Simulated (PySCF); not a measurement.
# What PBE and PBE0 cost for C6H10

C6H10 (SMILES C=CCC(=C)C) has 16 atoms, and is taken here as neutral and with spin multiplicity 1. A TDDFT calculation at the PBE0/def2-SVPD level (200 basis functions) took 33 s in PySCF, on 1 thread of an Intel Xeon Platinum 8375C (Ice Lake). Every run below took under a minute.

Neighbour distances: C–C 1.32 to 1.51 Å, C–H 1.08 to 1.09 Å. TDDFT calculations with polarisability, run with PySCF 2.14.0 (with in-house routines). Settings: density fitting. Hardware for each run: 1 thread of an Intel Xeon Platinum 8375C (Ice Lake).

| Method | Basis | Lowest singlet excitation (eV) | HOMO–LUMO gap (eV) | Wall time | Notes |
| --- | --- | --- | --- | --- | --- |
| PBE | aug-pcSseg-1 (246 functions) | 5.29 | 5.00 | 37 s | 1 singlet and 5 triplets; continuum solvent, acetone |
| PBE0 | def2-SVPD (200 functions) | 6.29 | 7.16 | 33 s | 6 singlets and 2 triplets |

No cost ratio is given, since the runs differ in settings.

Times are wall-clock times, each measured once on a shared host, where other jobs can slow it. Results belong to these settings; their convergence is not shown here.
